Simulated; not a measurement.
# The cost of calculations on SbH2Br

SbH2Br has 4 atoms, and is taken here with a charge of −1 and with spin multiplicity 2. A run at the CCSD(T)/def2-TZVPD level (131 basis functions) needed 68 s, on 4 threads of an Arm Neoverse V1, building on an earlier run. Every run below took under five minutes.

Neighbour distances: Sb–Br 2.52 Å, Sb–H 1.71 Å. Single points, run with an electronic-structure code. Settings: def2-TZVPD (131 functions); unrestricted; core potential. Hardware for each run: 4 threads of an Arm Neoverse V1.

| Method | Energy (hartree) | Correlation energy (hartree) | Wall time | Notes |
| --- | --- | --- | --- | --- |
| PBE-D4 | −2815.25549 | – | 1.7 s | no search from other starts; started from an earlier run |
| r²SCAN-D4 | −2815.72553 | – | 3.9 s | no search from other starts; started from an earlier run |
| PBE0-D4 | −2815.35583 | – | 3.0 s |  |
| CCSD(T) | −2813.52544 | −0.67103 | 68 s | 13 frozen orbitals; no search from other starts; started from an earlier run |

No ratio to PBE-D4 is drawn for r²SCAN-D4, PBE0-D4 or CCSD(T), because of different settings or a start from an earlier run. The highest filled level lies above zero in at least one run, where the extra charge is then held only by the finite basis.

The CCSD(T) run was launched with `dft run in.yaml --threads 4 --pin off --events-out ev --progress --plain --max-ram 3916MiB`.

Each time is the wall time of a single run on a host shared with other jobs, which makes it rough. The times of the program are those of a development build of December 2026. Unless noted, its times include a search for a lower state from other starts. Results belong to these settings; their convergence is not shown here.
